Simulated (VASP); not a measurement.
# How long does r²SCAN take for Na2CaMgP2O8?

The system is a crystal of composition Na2CaMgP2O8. A run at the r²SCAN level (14 atoms, 5×5×3 k mesh) took 5.8 min in VASP, with 1 MPI rank on an Intel Xeon 6975P-C (Granite Rapids). Every run below took under ten minutes.

Cell: 14 atoms, space group P-3m1, edges of 5.309, 5.309 and 7.237 Å, angles of 90°, 90° and 120°, 12.62 Å³ per atom. Single points with forces and stress, run with VASP 6.6.1. Settings: plane waves to 520 eV with PAW (Ca_sv, Mg, Na_pv, O, P); a 5×5×3 k mesh; no spin polarisation. Each one ran with 1 MPI rank on an Intel Xeon 6975P-C (Granite Rapids).

| Method | Gap (eV) | Pressure (GPa) | Largest force (eV/Å) | Wall time | Notes |
| --- | --- | --- | --- | --- | --- |
| PBE | 3.20 | −0.2 | 0.085 | 3.9 min | also fields on a grid |
| r²SCAN | 3.87 | −4.9 | 0.710 | 5.8 min | also field gradients |

No cost ratio is given, since the runs differ in settings. The gap is 0.67 eV wider with r²SCAN than with PBE. The time of r²SCAN includes a first step with PBE, which took 71 s.

Each step of the r²SCAN run was launched with `mpirun -np 1 vasp_std > vasp.out`.

Times are wall-clock times, each measured once on a host shared with other jobs, which makes it rough. Gaps are read on the k mesh, which can miss the band edges. Results belong to these settings; their convergence is not shown here.
